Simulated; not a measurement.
# The cost of calculations on C12H15Nb

C12H15Nb has 28 atoms, and is taken here as neutral and with spin multiplicity 3, which need not be its ground state. A run at the PBE0-D4/def2-TZVP level (502 basis functions) needed 13 s, on one NVIDIA H100 GPU and 2 threads of an AMD EPYC 7R13 (Zen 3). Every run below took under a minute.

Neighbour distances: Nb–C 2.01 to 2.46 Å, C–C 1.42 to 1.43 Å, C–H 1.09 to 1.11 Å. Single points, run with an electronic-structure code. Settings: def2-TZVP (502 functions); unrestricted; no search from other starts; density fitting; core potential. Hardware for each run: one NVIDIA H100 GPU and 2 threads of an AMD EPYC 7R13 (Zen 3).

| Method | Energy (hartree) | Wall time | Notes |
| --- | --- | --- | --- |
| PBE-D4 | −522.80533 | 14 s | started from an earlier run |
| r²SCAN-D4 | −523.14662 | 15 s | started from an earlier run |
| PBE0-D4 | −522.82659 | 13 s |  |

No ratio to PBE-D4 is drawn for r²SCAN-D4 or PBE0-D4, because of different settings or a start from an earlier run.

The PBE0-D4 run was launched with `dft run in.yaml --threads 2 --pin off --events-out ev --progress --plain --max-ram 32768MiB --backend cuda --devices 0, --max-vram 18GiB`.

Times are wall-clock times, each measured once on a shared host, where other jobs can slow it. Other jobs may have used the GPU too. The program was a development build of December 2026, and later builds may differ in speed. Results belong to these settings; their convergence is not shown here.
